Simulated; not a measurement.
# The cost of calculations on LiHg32S32

The system is a supercell of composition LiHg32S32 with a charge of +1 per cell. A run at the HSE06 level (65 atoms, 1×1×1 shifted k mesh) needed 33 s, on one NVIDIA GB200 GPU and 8 threads of an Arm Neoverse V2.

Cell: 65 atoms, edges of 11.754 Å, angles of 90°, 24.98 Å³ per atom. Single point with forces, populations and analysis of states, run with an electronic-structure code. Settings: plane waves to 420 eV with PAW; a 1×1×1 shifted k mesh; no spin polarisation; symmetry off. HSE06 took 33 s on one NVIDIA GB200 GPU and 8 threads of an Arm Neoverse V2. Result: gap 1.73 eV, largest force 0.075 eV/Å.

Starting cell: 65 atoms, edges of 11.754 Å, angles of 90°, 24.98 Å³ per atom. Its atoms' positions may differ from those above. Relaxation of the atoms, run with an electronic-structure code. Further output: populations. Settings: plane waves to 420 eV with PAW; a 1×1×1 shifted k mesh; no spin polarisation; symmetry off. PBEsol took 5.4 s on one NVIDIA GB200 GPU and 8 threads of an Arm Neoverse V2. Result: gap 0.89 eV.

The HSE06 run was launched with `dft run in.yaml --threads 8 --pin off --max-ram 118750MiB --runs-dir r --events-out ev --progress --plain --backend cuda --devices 0, --max-vram 170GiB`.

Each time is the wall time of a single run on a host shared with other jobs, which makes it rough. Other jobs may have used the GPU too. The times of the program are those of a development build of December 2026. Gaps lie between the cell's highest filled and lowest empty level on the k mesh. The results hold for the settings shown, and need not be converged.
